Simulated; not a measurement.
# NaGa15As15 at 3 levels of theory: results, times and hardware

The system is a supercell of composition NaGa15As15. A run at the HSE06 level (31 atoms, 1×1×1 shifted k mesh) took 6.7 min, on 8 threads of an Arm Neoverse V1, building on an earlier run. Every run below took under ten minutes.

Cell: 31 atoms, edges of 9.812 Å, angles of 109.5°, 23.46 Å³ per atom. Single points with forces, run with an electronic-structure code. Settings: a 1×1×1 shifted k mesh; spin-polarised; total moment held. Each one ran with 8 threads of an Arm Neoverse V1.

| Method | Basis | Gap (eV) | Largest force (eV/Å) | Net moment (μB) | Wall time | Notes |
| --- | --- | --- | --- | --- | --- | --- |
| PBE | PAW (an earlier set), 550 eV | 0.11 | 0.030 | 1.00 | 27 s |  |
| r²SCAN | PAW (an earlier set), 500 eV | 0.18 | 0.280 | 1.00 | 35 s |  |
| HSE06 | PAW (an earlier set), 420 eV | – | 0.250 | – | 6.7 min | started from an earlier run; also populations, field gradients and analysis of states |

No ratio to PBE is drawn for r²SCAN or HSE06, since the runs differ in settings. At one k point in this cell, the results of HSE06 may be off.

The HSE06 run was launched with `dft run input.yaml --threads 8 --pin off --max-ram 18841MiB --backend cpu --events-out ev --progress --plain --runs-dir out`.

Each time is the wall time of a single run on a shared host, where other jobs can slow it. The program was a development build of December 2026, and later builds may differ in speed. With spin, its times can include a search for a lower state. Gaps lie between the cell's highest filled and lowest empty level on the k mesh. The 1×1×1 mesh is coarse, and a denser one would cost more. The results hold for the settings shown, and need not be converged.
